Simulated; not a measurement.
# What HF and r²SCAN cost for C2H2BMg

C2H2BMg (SMILES C#C[BH][Mg]) has 6 atoms, and is taken here as neutral and with spin multiplicity 2. A run at the r²SCAN-D4/def2-SVP level (70 basis functions) finished in 4.8 s, on 2 threads of an Arm Neoverse N1. Every run below took under ten seconds.

Neighbour distances include: Mg–B 2.05 Å, C–C 1.22 Å, B–C 1.48 Å, C–H 1.05 Å. Single points, run with an electronic-structure code. Settings: unrestricted. Each run used 2 threads of an Arm Neoverse N1.

| Method | Basis | Energy (hartree) | Wall time | Notes |
| --- | --- | --- | --- | --- |
| r²SCAN-D4 | def2-SVP (70 functions) | −301.95385 | 4.8 s | no search from other starts |
| HF | STO-3G (26 functions) | −297.27169 | 0.40 s |  |

No cost ratio is given, since the runs differ in settings. ⟨S²⟩ of the unrestricted determinant reaches 1.59, against 0.75 for a pure spin state.

The r²SCAN-D4/def2-SVP run was launched with `dft run input.yaml --threads 2 --pin off --max-ram 4350MiB --events-out events.jsonl --progress --plain --runs-dir runs`.

Each time is the wall time of a single run on a shared host, where other jobs can slow it. The times of the program are those of a development build of December 2026. Unless noted, its times include a search for a lower state from other starts. Results belong to these settings; their convergence is not shown here.
